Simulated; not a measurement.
C3H11AlN at 2 levels of theory: results, times and hardware

C3H11AlN (SMILES CC(C)[NH2+][AlH2]) has 16 atoms, and is taken here with a charge of +1 and with spin multiplicity 1. A run at the r²SCAN-D4/def2-SVP level (129 basis functions) finished in 3.3 s, on 2 threads of an Arm Neoverse V1. Every run below took under ten seconds.

Neighbour distances include: Al–N 1.98 Å, C–N 1.50 Å, C–C 1.52 Å, Al–H 1.52 to 1.53 Å. Single points, computed with an electronic-structure code. Each run used 2 threads of an Arm Neoverse V1.

Method     Basis                     Energy (hartree)  Wall time  Notes
r²SCAN-D4  def2-SVP (129 functions)  −417.55214        3.3 s      no search from other starts
HF         STO-3G (40 functions)     −411.29802        0.26 s

No cost ratio is given, since the runs differ in settings.

The r²SCAN-D4/def2-SVP run was launched with:
    dft run input.yaml --threads 2 --pin off --max-ram 4350MiB --events-out events.jsonl --progress --plain --runs-dir runs

Times are wall-clock times, each measured once on a shared host, where other jobs can slow it. The times of the program are those of a development build of December 2026. Unless noted, its times include a search for a lower state from other starts. The results hold for the settings shown, and need not be converged.
